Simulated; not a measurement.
# What HF and r²SCAN cost for AlNHOCl

AlNHOCl (SMILES O=[N][AlH][Cl]) has 5 atoms, and is taken here as neutral and with spin multiplicity 1. A run at the r²SCAN-D4/def2-SVP level (69 basis functions) took 1.6 s, on 1 thread of an Arm Neoverse V2.

Neighbour distances: Al–Cl 2.01 Å, Al–N 1.80 Å, N–O 1.22 Å, Al–H 1.52 Å. Single points, computed with an electronic-structure code. Hardware for each run: 1 thread of an Arm Neoverse V2.
- r²SCAN-D4 (def2-SVP, 69 functions; no search from other starts): 1.6 s; energy −832.72683 hartree, HOMO–LUMO gap 0.01 eV
- HF (STO-3G, 29 functions): 0.18 s; energy −821.75823 hartree

No cost ratio is given, since the runs differ in settings.

The r²SCAN-D4/def2-SVP run was launched with `dft run input.yaml --threads 1 --pin off --max-ram 2610MiB --events-out events.jsonl --progress --plain --runs-dir runs`.

Each time is the wall time of a single run on a shared host, where other jobs can slow it. The times of the program are those of a development build of December 2026. Unless noted, its times include a search for a lower state from other starts. The results hold for the settings shown, and need not be converged.
